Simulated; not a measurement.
The cost of calculations on NiBi

The system is a crystal of composition NiBi. A relaxation of cell and atoms at the r²SCAN level (4 atoms, 12×12×10 k mesh) took 9.1 min, on 1 thread of an Intel Xeon Platinum 8488C (Sapphire Rapids). Every run below took under ten minutes.

Starting cell: 4 atoms, space group P6_3/mmc, edges of 4.118, 4.118 and 5.244 Å, angles of 90°, 90° and 120°, 19.25 Å³ per atom. Relaxations of cell and atoms, run with an electronic-structure code. Settings: a 12×12×10 k mesh.

Method  Basis        Relaxed volume (Å³/atom)  Gap (eV)  Wall time  Hardware                                               Notes
PBE     PAW, 420 eV  19.88                     none      64 s       1 thread, Intel Xeon 6975P-C (Granite Rapids)          no spin polarisation
r²SCAN  PAW, 500 eV  19.23                     none      9.1 min    1 thread, Intel Xeon Platinum 8488C (Sapphire Rapids)  spin-polarised; also populations

No ratio is drawn from the two times, since the runs differ in hardware and settings.

The r²SCAN run was launched with:
    dft run input.yaml --threads 1 --pin off --max-ram 2560MiB --backend cpu --events-out ev --progress --plain --runs-dir out

Each time is the wall time of a single run on a host shared with other jobs, which makes it rough. The program was a development build of December 2026, and later builds may differ in speed. With spin, its times can include a search for a lower state. Some runs may not have reached the lowest state. Results belong to these settings; their convergence is not shown here.
